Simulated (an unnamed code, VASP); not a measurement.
# How long does r²SCAN take for LuTlSe2?

The system is a crystal of composition LuTlSe2. A relaxation of cell and atoms at the r²SCAN+rVV10 level (4 atoms, 6×6×6 k mesh) finished in 2.3 min in the unnamed code, on 2 threads of an Arm Neoverse V2.

Starting cell: 4 atoms, space group R3m, edges of 9.484 Å, angles of 26.3°, 36.88 Å³ per atom. Relaxation of cell and atoms, run with the unnamed code. Settings: plane waves to 500 eV with PAW; a 6×6×6 k mesh; no spin polarisation. r²SCAN+rVV10 took 2.3 min on 2 threads of an Arm Neoverse V2. Result: relaxed volume 36.84 Å³/atom, gap 2.37 eV.

The cell is the same as at the start above. Single point with forces and stress, run with VASP 6.6.1. Settings: plane waves to 600 eV with PAW (Lu, Se, Tl_d); a 6×6×6 k mesh; no spin polarisation; PBEsol. Result: gap 2.05 eV, pressure 0.1 GPa, largest force 0.032 eV/Å.

The r²SCAN+rVV10 run was launched with `dft run input.yaml --threads 2 --pin off --max-ram 2211MiB --backend cpu --events-out ev --progress --plain --runs-dir out`.

Each time is the wall time of a single run on a host shared with other jobs, which makes it rough. The times of the unnamed code are those of a development build of December 2026. Gaps are read on the k mesh, which can miss the band edges. Results belong to these settings; their convergence is not shown here.
